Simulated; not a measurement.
# The cost of calculations on GeH5OCl

GeH5OCl has 8 atoms, and is taken here as neutral and with spin multiplicity 1. A geometry optimisation at the B3LYP-D4/def2-SVP level (89 basis functions) needed 17 s, on 2 threads of an Intel Xeon Platinum 8259CL (Cascade Lake). Every run below took under a minute.

Neighbour distances at the start include: Ge–Cl 2.21 Å, Ge–O 1.77 Å, Ge–H 1.53 to 1.54 Å, O–H 0.97 Å. No bond of normal length joins GeH3OCl and H2, which come within 2.50 Å. Geometry optimisation, computed with an electronic-structure code. Settings: def2-SVP (89 functions). B3LYP-D4 took 17 s on 2 threads of an Intel Xeon Platinum 8259CL (Cascade Lake). Result: energy −2615.06290 hartree, dipole 1.64 D.

Neighbour distances at the start include: Ge–Cl 2.21 Å, Ge–O 1.77 Å, Ge–H 1.53 Å, O–H 0.97 Å. No bond of normal length joins GeH3OCl and H2, which come within 2.24 Å. Geometry optimisation, computed with an electronic-structure code. Settings: def2-SVP (89 functions). r²SCAN-D4 took 18 s on 2 threads of an AMD EPYC 9R45 (Zen 5). Result: energy −2614.92039 hartree, dipole 1.64 D.

The B3LYP-D4 run was launched with `dft run input.yaml --threads 2 --pin off --max-ram 3072MiB --backend cpu --events-out ev --progress --plain --runs-dir out`.

Each time is the wall time of a single run on a shared host, where other jobs can slow it. The times of the program are those of a development build of December 2026. Unless noted, its times include a search for a lower state from other starts. The results hold for the settings shown, and need not be converged.
